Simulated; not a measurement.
Ti16Si32H at 3 levels of theory: results, times and hardware

The system is a supercell of composition Ti16Si32H. A run at the r²SCAN level (49 atoms, 2×2×2 k mesh) finished in 32 s, on 8 threads of an Arm Neoverse V2. Every run below took under a minute.

Cell: 49 atoms, edges of 9.568, 9.568 and 9.814 Å, angles of 104.3°, 104.3° and 119.7°, 13.89 Å³ per atom. Single points with forces, computed with an electronic-structure code. Settings: a 2×2×2 k mesh; no spin polarisation. Hardware for each run: 8 threads of an Arm Neoverse V2.

Method  Basis                         Gap (eV)  Largest force (eV/Å)  Wall time
LDA     PAW (an earlier set), 420 eV  none      0.088                 13 s
PBEsol  PAW (an earlier set), 420 eV  none      0.048                 13 s
r²SCAN  PAW (an earlier set), 500 eV  none      0.061                 32 s

No ratio to LDA is drawn for r²SCAN, since the runs differ in settings.

The r²SCAN run was launched with:
    dft run input.yaml --threads 8 --pin off --max-ram 19783MiB --backend cpu --events-out ev --progress --plain --runs-dir out

Each time is the wall time of a single run on a shared host, where other jobs can slow it. The times of the program are those of a development build of December 2026. The results hold for the settings shown, and need not be converged.
